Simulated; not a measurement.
# What PBE and HSE06 cost for TeO2

The system is a crystal of composition TeO2. A run at the HSE06 level (12 atoms, 4×4×2 k mesh) needed 62 s, on one NVIDIA H100 GPU and 2 threads of an AMD EPYC 7R13 (Zen 3).

Cell: 12 atoms, space group P4_32_12, edges of 4.845, 4.845 and 7.704 Å, angles of 90°, 15.07 Å³ per atom. Single points with forces, stress and bands on a path, run with an electronic-structure code. Settings: no spin polarisation. Hardware for each run: one NVIDIA H100 GPU and 2 threads of an AMD EPYC 7R13 (Zen 3).
- PBE (plane waves to 420 eV with PAW; 6×6×4 mesh; also fields on a grid): 12 s; gap 3.12 eV, pressure 5.5 GPa, largest force 0.674 eV/Å
- r²SCAN (plane waves to 500 eV with PAW; 6×6×4 mesh): 10 s; gap 3.51 eV, pressure 0.0 GPa, largest force 0.003 eV/Å
- HSE06 (plane waves to 420 eV with PAW; 4×4×2 mesh): 62 s; gap 4.18 eV, pressure −1.5 GPa, largest force 0.467 eV/Å
- PBE0 (plane waves to 420 eV with PAW; 4×4×2 mesh; also fields on a grid): 50 s; gap 4.90 eV, pressure −1.6 GPa, largest force 0.465 eV/Å

No ratio to PBE is drawn for r²SCAN, HSE06 or PBE0, since the runs differ in settings.

Starting cell: 12 atoms, space group P4_32_12, edges of 4.826, 4.826 and 7.654 Å, angles of 90°, 14.85 Å³ per atom. Relaxations of cell and atoms, computed with an electronic-structure code. Settings: a 6×6×4 k mesh; no spin polarisation.
- PBE (plane waves to 420 eV with PAW (an earlier set)): 42 s on 8 threads of an Intel Xeon Platinum 8488C (Sapphire Rapids); relaxed volume 15.93 Å³/atom, gap 2.91 eV
- r²SCAN (plane waves to 500 eV with PAW (an earlier set)): 51 s on 8 threads of an Intel Xeon Platinum 8259CL (Cascade Lake); relaxed volume 15.07 Å³/atom, gap 3.52 eV

No cost ratio is given, since the runs differ in hardware and settings.

The r²SCAN (relaxation) run was launched with `dft run input.yaml --threads 8 --pin off --max-ram 22528MiB --backend cpu --events-out ev --progress --plain --runs-dir out`.

Times are wall-clock times, each measured once on a host shared with other jobs, which makes it rough. Other jobs may have used the GPU too. The program was a development build of December 2026, and later builds may differ in speed. Gaps are read on the k mesh, which can miss the band edges. Results belong to these settings; their convergence is not shown here.
